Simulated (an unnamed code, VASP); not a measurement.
# How long does HSE06 take for Mg16O15Cl?

The system is a supercell of composition Mg16O15Cl with a charge of −1 per cell. A run at the HSE06 level (32 atoms, 1×1×1 shifted k mesh) needed 5.6 s in the unnamed code, on one NVIDIA H100 GPU and 2 threads of an AMD EPYC 7R13 (Zen 3), building on an earlier run.

Cell: 32 atoms, edges of 7.369 Å, angles of 109.5°, 9.63 Å³ per atom. Single points with forces, computed with the unnamed code. Settings: a 1×1×1 shifted k mesh; no spin polarisation. Each run used one NVIDIA H100 GPU and 2 threads of an AMD EPYC 7R13 (Zen 3).
- PBE (plane waves to 420 eV with PAW (an earlier set); started from an earlier run; also populations and analysis of states): 3.1 s; gap 1.22 eV, largest force 0.021 eV/Å
- r²SCAN (plane waves to 500 eV with PAW (an earlier set)): 1.8 s; gap 1.48 eV, largest force 0.290 eV/Å
- HSE06 (plane waves to 420 eV with PAW (an earlier set); started from an earlier run; also populations and analysis of states): 5.6 s; gap 2.11 eV, largest force 0.298 eV/Å

No ratio to PBE is drawn for r²SCAN or HSE06, because of different settings or a start from an earlier run. From PBE to HSE06 the gap goes from 1.22 to 2.11 eV.

The cell is the same as above. Single points with forces and stress, computed with VASP 6.6.1. Settings: no spin polarisation. Each run used 1 MPI rank on an AMD EPYC (Zen 5).
- PBE (plane waves to 520 eV with PAW (Cl, Mg, O); 1×1×1 mesh): largest force 1.947 eV/Å
- r²SCAN (plane waves to 580 eV with PAW (Cl, Mg, O); 1×1×1 shifted mesh; symmetry off; also fields on a grid): largest force 0.264 eV/Å
- HSE06 (plane waves to 520 eV with PAW (Cl, Mg, O); 1×1×1 shifted mesh; PRECFOCK = Fast; symmetry off; also fields on a grid): largest force 0.240 eV/Å

Each step of the HSE06 (VASP) run was launched with `mpirun -np 1 vasp_std > vasp.out`.

Each time is the wall time of a single run on a host shared with other jobs, which makes it rough. Other jobs may have used the GPU too. The unnamed code was a development build of December 2026, and later builds may differ in speed. Gaps lie between the cell's highest filled and lowest empty level on the k mesh. The 1×1×1 mesh is coarse, and a denser one would cost more. The results hold for the settings shown, and need not be converged.
